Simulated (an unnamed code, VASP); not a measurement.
# How long does HSE06 take for Hf4Si4HO16?

The system is a supercell of composition Hf4Si4HO16 with a charge of −1 per cell. A run at the HSE06 level (25 atoms, 1×1×1 shifted k mesh) needed 25 s in the unnamed code, on one NVIDIA H100 GPU and 2 threads of an AMD EPYC 7R13 (Zen 3).

Cell: 25 atoms, edges of 6.647, 6.647 and 6.015 Å, angles of 90°, 10.63 Å³ per atom. Single points with forces, computed with the unnamed code. Settings: no spin polarisation. Hardware for each run: one NVIDIA H100 GPU and 2 threads of an AMD EPYC 7R13 (Zen 3).

| Method | Basis | k mesh | Gap (eV) | Largest force (eV/Å) | Wall time |
| --- | --- | --- | --- | --- | --- |
| PBE | PAW (an earlier set), 420 eV | 2×2×2 shifted | 2.96 | 0.103 | 13 s |
| r²SCAN | PAW (an earlier set), 500 eV | 1×1×1 shifted | 3.45 | 0.366 | 11 s |
| HSE06 | PAW (an earlier set), 420 eV | 1×1×1 shifted | 4.50 | 0.476 | 25 s |

No ratio to PBE is drawn for r²SCAN or HSE06, since the runs differ in settings.

Cell: 25 atoms, edges of 6.647, 6.647 and 6.015 Å, angles of 90°, 10.63 Å³ per atom. Its atoms' positions may differ from those above. Single points with forces and stress, run with VASP 6.6.1. Settings: no spin polarisation.

| Method | Basis | k mesh | Largest force (eV/Å) | Hardware | Notes |
| --- | --- | --- | --- | --- | --- |
| PBE | PAW (H, Hf_pv, O, Si), 520 eV | 1×1×1 | 0.694 | 1 MPI rank, AMD EPYC (Zen 5) |  |
| r²SCAN | PAW (H, Hf_pv, O, Si), 580 eV | 1×1×1 shifted | 0.206 | 1 MPI rank, AMD EPYC 9R14 (Zen 4) | symmetry off |
| HSE06 | PAW (H, Hf_pv, O, Si), 520 eV | 1×1×1 shifted | 0.313 | 1 MPI rank, AMD EPYC 9R14 (Zen 4) | PRECFOCK = Fast; symmetry off |

Each step of the HSE06 (VASP) run was launched with `mpirun -np 1 vasp_std > vasp.out`.

Times are wall-clock times, each measured once on a host shared with other jobs, which makes it rough. Other jobs may have used the GPU too. The times of the unnamed code are those of a development build of December 2026. Gaps lie between the cell's highest filled and lowest empty level on the k mesh. The 1×1×1 mesh is coarse, and a denser one would cost more. Results belong to these settings; their convergence is not shown here.
